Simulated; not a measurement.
# How long does CCSD(T) take for C3H6S2?

C3H6S2 (SMILES CSC(C)=S) has 11 atoms, and is taken here as neutral and with spin multiplicity 1. A run at the CCSD(T)/def2-SVP level (108 basis functions) needed 9.3 s, on 2 threads of an AMD EPYC 7R43 (Zen 3). Every run below took under ten seconds.

Neighbour distances: C–S 1.64 to 1.80 Å, C–C 1.51 Å, C–H 1.10 Å. Single points, computed with an electronic-structure code. Hardware for each run: 2 threads of an AMD EPYC 7R43 (Zen 3).
- MP2 (def2-TZVPP, 261 functions; 13 frozen orbitals): 7.5 s; energy −913.07388 hartree, correlation energy −0.86346 hartree
- CCSD(T) (def2-SVP, 108 functions; 13 frozen orbitals): 9.3 s; energy −912.57003 hartree, correlation energy −0.76818 hartree

No cost ratio is given, since the runs differ in settings.

Another geometry was used too. Neighbour distances: C–S 1.63 to 1.81 Å, C–C 1.49 Å, C–H 1.09 Å. Single point, run with an electronic-structure code. Settings: def2-SVP (108 functions); no search from other starts. r²SCAN-D4 took 2.0 s on 2 threads of an AMD EPYC 7R43 (Zen 3). Result: energy −913.84856 hartree, HOMO–LUMO gap 2.91 eV.

The CCSD(T)/def2-SVP run was launched with `dft run input.yaml --threads 2 --pin off --max-ram 5220MiB --events-out events.jsonl --progress --plain --runs-dir runs`.

Each time is the wall time of a single run on a shared host, where other jobs can slow it. The times of the program are those of a development build of December 2026. Unless noted, its times include a search for a lower state from other starts. The results hold for the settings shown, and need not be converged.
